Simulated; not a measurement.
# Timings for CH8OSiSn: PBE, CCSD(T) and more

CH8OSiSn (SMILES [CH3][SnH2][SiH2]O) has 12 atoms, and is taken here as neutral and with spin multiplicity 1. A run at the CCSD(T)/def2-TZVPP level (266 basis functions) took 4.3 min, on 4 threads of an Arm Neoverse V1. Every run below took under five minutes.

Neighbour distances include: Sn–Si 2.58 Å, Sn–C 2.15 Å, Si–O 1.66 Å, Sn–H 1.71 to 1.72 Å. Single points, computed with an electronic-structure code. Settings: core potential. Each run used 4 threads of an Arm Neoverse V1.

| Method | Basis | Energy (hartree) | Correlation energy (hartree) | HOMO–LUMO gap (eV) | Dipole (D) | Wall time | Notes |
| --- | --- | --- | --- | --- | --- | --- | --- |
| PBE-D4 | def2-TZVPP (266 functions) | −621.72924 | – | 4.92 | 0.86 | 2.8 s | also forces |
| r²SCAN-D4 | def2-TZVPP (266 functions) | −622.01626 | – | 5.53 | 0.87 | 5.0 s | also forces |
| B3LYP-D4 | def2-TZVPP (266 functions) | −622.14325 | – | 6.45 | 0.83 | 5.5 s | also forces |
| PBE0-D4 | def2-TZVPP (266 functions) | −621.78080 | – | 6.86 | – | 3.5 s |  |
| ωB97X-V | def2-TZVPP (266 functions) | −621.92498 | – | 10.98 | – | 9.5 s |  |
| B2PLYP | def2-TZVPP (266 functions) | −621.60101 | – | – | – | 6.5 s | 11 frozen orbitals |
| MP2 | def2-QZVPP (506 functions) | −620.92046 | −1.13917 | – | – | 24 s | 11 frozen orbitals |
| CCSD(T) | def2-TZVPP (266 functions) | −620.71888 | −0.95439 | – | – | 4.3 min | 11 frozen orbitals |

At the same numerical settings on the same kind of machine, r²SCAN-D4/def2-TZVPP took about 1.8 times as long as PBE-D4/def2-TZVPP, and B3LYP-D4/def2-TZVPP about 2.0 times. No ratio to PBE-D4/def2-TZVPP is drawn for the other higher levels, since the runs differ in settings.

The CCSD(T)/def2-TZVPP run was launched with `dft run in.yaml --threads 4 --pin off --events-out ev --progress --plain --max-ram 10444MiB`.

Each time is the wall time of a single run on a shared host, where other jobs can slow it. The times of the program are those of a development build of December 2026. Unless noted, its times include a search for a lower state from other starts. The results hold for the settings shown, and need not be converged.
